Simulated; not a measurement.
How long does r²SCAN take for MgNbRu2?

The system is a crystal of composition MgNbRu2. A relaxation of cell and atoms at the r²SCAN level (4 atoms, 14×14×14 k mesh) took 1.9 min, on 1 thread of an Arm Neoverse V1.

Starting cell: 4 atoms, space group Fm-3m, edges of 4.419 Å, angles of 60°, 15.25 Å³ per atom. Relaxations of cell and atoms, computed with an electronic-structure code. Settings: a 14×14×14 k mesh; no spin polarisation. Each one ran with 1 thread of an Arm Neoverse V1.

Method  Basis        Relaxed volume (Å³/atom)  Gap (eV)  Wall time
PBE     PAW, 420 eV  15.36                     none      48 s
r²SCAN  PAW, 500 eV  15.10                     none      1.9 min

No ratio is drawn from the two times, since the runs differ in settings.

The r²SCAN run was launched with:
    dft run input.yaml --threads 1 --pin off --max-ram 2560MiB --backend cpu --events-out ev --progress --plain --runs-dir out

Each time is the wall time of a single run on a shared host, where other jobs can slow it. The program was a development build of December 2026, and later builds may differ in speed. Results belong to these settings; their convergence is not shown here.
